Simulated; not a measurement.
# How long does CCSD(T) take for CH3BGa?

CH3BGa (SMILES [BH2-]1[CH-][Ga+]1) has 6 atoms, and is taken here with a charge of −1 and with spin multiplicity 1. A run at the CCSD(T)/def2-SVPD level (102 basis functions) needed 18 s, on 1 thread of an Arm Neoverse N1. Every run below took under a minute.

Neighbour distances include: Ga–C 1.93 Å, Ga–B 2.43 Å, B–C 1.46 Å, C–H 1.10 Å. Single points, run with an electronic-structure code. Each run used 1 thread of an Arm Neoverse N1.

| Method | Basis | Energy (hartree) | Correlation energy (hartree) | HOMO–LUMO gap (eV) | Wall time | Notes |
| --- | --- | --- | --- | --- | --- | --- |
| PBE0 | def2-TZVPD (155 functions) | −1989.29285 | – | 4.12 | 9.3 s | also forces |
| MP2 | def2-TZVPPD (179 functions) | −1988.04601 | −0.50919 | – | 8.4 s | 11 frozen orbitals |
| CCSD(T) | def2-SVPD (102 functions) | −1987.71570 | −0.49631 | – | 18 s | 11 frozen orbitals |

No ratio to PBE0/def2-TZVPD is drawn for MP2/def2-TZVPPD or CCSD(T)/def2-SVPD, since the runs differ in settings.

The CCSD(T)/def2-SVPD run was launched with `dft run input.yaml --threads 1 --pin off --max-ram 2610MiB --events-out events.jsonl --progress --plain --runs-dir runs`.

Times are wall-clock times, each measured once on a host shared with other jobs, which makes it rough. The times of the program are those of a development build of December 2026. Unless noted, its times include a search for a lower state from other starts. Results belong to these settings; their convergence is not shown here.
